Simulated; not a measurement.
# How long does PBE0 take for C12H8ClI?

C12H8ClI has 22 atoms, and is taken here with a charge of −1 and with spin multiplicity 2. A run at the PBE0-D4/def2-TZVP level (507 basis functions) finished in 4.9 min, on 4 threads of an Arm Neoverse V1.

Neighbour distances: C–I 2.12 Å, C–Cl 1.74 Å, C–C 1.40 to 1.49 Å, C–H 1.09 Å. Single points, computed with an electronic-structure code. Settings: def2-TZVP (507 functions); unrestricted; no search from other starts; core potential. Hardware for each run: 4 threads of an Arm Neoverse V1.

| Method | Energy (hartree) | Wall time | Notes |
| --- | --- | --- | --- |
| PBE-D4 | −1219.41765 | 89 s | started from an earlier run |
| PBE0-D4 | −1219.50409 | 4.9 min |  |

No cost ratio is given, since the runs differ in settings. The highest filled level lies above zero in at least one run, where the extra charge is then held only by the finite basis.

The starting geometry is the same as above. Geometry optimisation, computed with an electronic-structure code. Settings: def2-SVP (252 functions); unrestricted; no search from other starts; core potential. r²SCAN-D4 took 6.9 min on 4 threads of an Arm Neoverse V1. Result: energy −1219.37029 hartree.

The PBE0-D4/def2-TZVP run was launched with `dft run in.yaml --threads 4 --pin off --events-out ev --progress --plain --max-ram 9574MiB`.

Times are wall-clock times, each measured once on a shared host, where other jobs can slow it. The program was a development build of December 2026, and later builds may differ in speed. Results belong to these settings; their convergence is not shown here.
